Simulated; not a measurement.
# How long does CCSD(T) take for C4H5F2NO?

C4H5F2NO (SMILES O=CNC=CC(F)F) has 13 atoms, and is taken here as neutral and with spin multiplicity 1. A run at the CCSD(T)/def2-SVP level (137 basis functions) needed 37 s, on 4 threads of an Arm Neoverse V1. Every run below took under a minute.

Neighbour distances include: C–F 1.35 to 1.37 Å, C–O 1.20 Å, C–N 1.37 to 1.38 Å, C–C 1.34 to 1.49 Å. Single points, run with an electronic-structure code. Hardware for each run: 4 threads of an Arm Neoverse V1.
- MP2 (def2-TZVPP, 318 functions; 8 frozen orbitals): 8.4 s; energy −484.32942 hartree, correlation energy −1.56267 hartree
- CCSD(T) (def2-SVP, 137 functions; 8 frozen orbitals): 37 s; energy −483.50283 hartree, correlation energy −1.31140 hartree

No ratio is drawn from the two times, since the runs differ in settings.

Another geometry was used too. Neighbour distances include: C–F 1.36 Å, C–O 1.20 Å, C–N 1.37 to 1.38 Å, C–C 1.33 to 1.49 Å. Single point, run with an electronic-structure code. Settings: def2-SVP (137 functions); no search from other starts. r²SCAN-D4 took 1.8 s on 4 threads of an Arm Neoverse V1. Result: energy −484.47642 hartree.

The CCSD(T)/def2-SVP run was launched with `dft run input.yaml --threads 4 --pin off --max-ram 7830MiB --events-out events.jsonl --progress --plain --runs-dir runs`.

Each time is the wall time of a single run on a shared host, where other jobs can slow it. The times of the program are those of a development build of December 2026. Unless noted, its times include a search for a lower state from other starts. Results belong to these settings; their convergence is not shown here.
